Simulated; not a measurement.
# What PBE and r²SCAN cost for SiCl4

The system is a crystal of composition SiCl4. A run at the r²SCAN level (5 atoms, 4×4×4 k mesh) finished in 37 s, on 1 thread of an Arm Neoverse V1, building on an earlier run. Every run below took under five minutes.

Cell: 5 atoms, space group P-43m, edges of 6.091 Å, angles of 90°, 45.20 Å³ per atom. Single points, run with an electronic-structure code. Settings: a 4×4×4 k mesh; no spin polarisation. Each one ran with 1 thread of an Arm Neoverse V1.
- PBE (plane waves to 420 eV with PAW; also forces, stress, bands on a path, DOS, Bader charges, populations and fields on a grid): 77 s; gap 5.44 eV, pressure 0.0 GPa
- r²SCAN (plane waves to 500 eV with PAW; started from an earlier run; also analysis of states): 37 s; gap 6.24 eV

No ratio is drawn from the two times, since the runs differ in settings.

The r²SCAN run was launched with `dft run input.yaml --threads 1 --pin off --max-ram 2560MiB --backend cpu --events-out ev --progress --plain --runs-dir out`.

Each time is the wall time of a single run on a host shared with other jobs, which makes it rough. The times of the program are those of a development build of December 2026. Gaps are read on the k mesh, which can miss the band edges. Results belong to these settings; their convergence is not shown here.
